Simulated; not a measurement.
# Timings for IrRh2: PBE and r²SCAN

The system is a crystal of composition IrRh2. A run at the r²SCAN level (6 atoms, 18×18×4 k mesh) took 2.0 min, on 4 threads of an AMD EPYC 7R43 (Zen 3).

Cell: 6 atoms, space group P-6m2, edges of 2.731, 2.731 and 13.226 Å, angles of 90°, 90° and 120°, 14.24 Å³ per atom. Single points with forces and stress, computed with an electronic-structure code. Settings: no spin polarisation. Hardware for each run: 4 threads of an AMD EPYC 7R43 (Zen 3).

| Method | Basis | k mesh | Gap (eV) | Pressure (GPa) | Largest force (eV/Å) | Wall time | Notes |
| --- | --- | --- | --- | --- | --- | --- | --- |
| PBE | PAW, 420 eV | 6×6×2 | none | 0.4 | 0.044 | 2.5 s |  |
| r²SCAN | PAW, 500 eV | 18×18×4 | none | −6.6 | 0.039 | 2.0 min | also bands on a path, DOS, Bader charges, populations and fields on a grid |

No ratio is drawn from the two times, since the runs differ in settings.

The r²SCAN run was launched with `dft run input.yaml --threads 4 --pin off --max-ram 8192MiB --backend cpu --events-out ev --progress --plain --runs-dir out`.

Times are wall-clock times, each measured once on a shared host, where other jobs can slow it. The times of the program are those of a development build of December 2026. Results belong to these settings; their convergence is not shown here.
